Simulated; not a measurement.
# Timings for CClOSi: r²SCAN, MP2 and more

CClOSi (SMILES [Si]O[C]Cl) has 4 atoms, and is taken here as neutral and with spin multiplicity 2. A run at the MP2/def2-TZVPP level (146 basis functions) took 76 s, on 1 thread of an AMD EPYC (Zen 3). Every run below took under five minutes.

Neighbour distances: C–Cl 1.80 Å, Si–O 1.68 Å, C–O 1.28 Å. Single points, run with an electronic-structure code. Settings: unrestricted. Each one ran with 1 thread of an AMD EPYC (Zen 3).

| Method | Basis | Energy (hartree) | Correlation energy (hartree) | Dipole (D) | Wall time | Notes |
| --- | --- | --- | --- | --- | --- | --- |
| PBE0 | def2-TZVPD (166 functions) | −862.56732 | – | 3.40 | 36 s | also forces |
| MP2 | def2-TZVPP (146 functions) | −861.74034 | −0.61910 | – | 76 s | 12 frozen orbitals |
| CCSD(T) | def2-SVP (64 functions) | −861.25490 | −0.53564 | – | 32 s | 12 frozen orbitals |

No ratio to PBE0/def2-TZVPD is drawn for MP2/def2-TZVPP or CCSD(T)/def2-SVP, since the runs differ in settings. ⟨S²⟩ of the unrestricted determinant reaches 0.96, against 0.75 for a pure spin state. The T1 diagnostic reaches 0.048, so coupled cluster is less dependable here than usual.

Another geometry was used too. Neighbour distances: C–Cl 1.76 Å, Si–O 1.59 Å, C–O 1.29 Å. Single point, computed with an electronic-structure code. Settings: def2-SVP (64 functions); unrestricted; no search from other starts. r²SCAN-D4 took 6.0 s on 1 thread of an AMD EPYC (Zen 3). Result: energy −862.45456 hartree.

The MP2/def2-TZVPP run was launched with `dft run input.yaml --threads 1 --pin off --max-ram 2610MiB --events-out events.jsonl --progress --plain --runs-dir runs`.

Times are wall-clock times, each measured once on a shared host, where other jobs can slow it. The times of the program are those of a development build of December 2026. Unless noted, its times include a search for a lower state from other starts. Results belong to these settings; their convergence is not shown here.
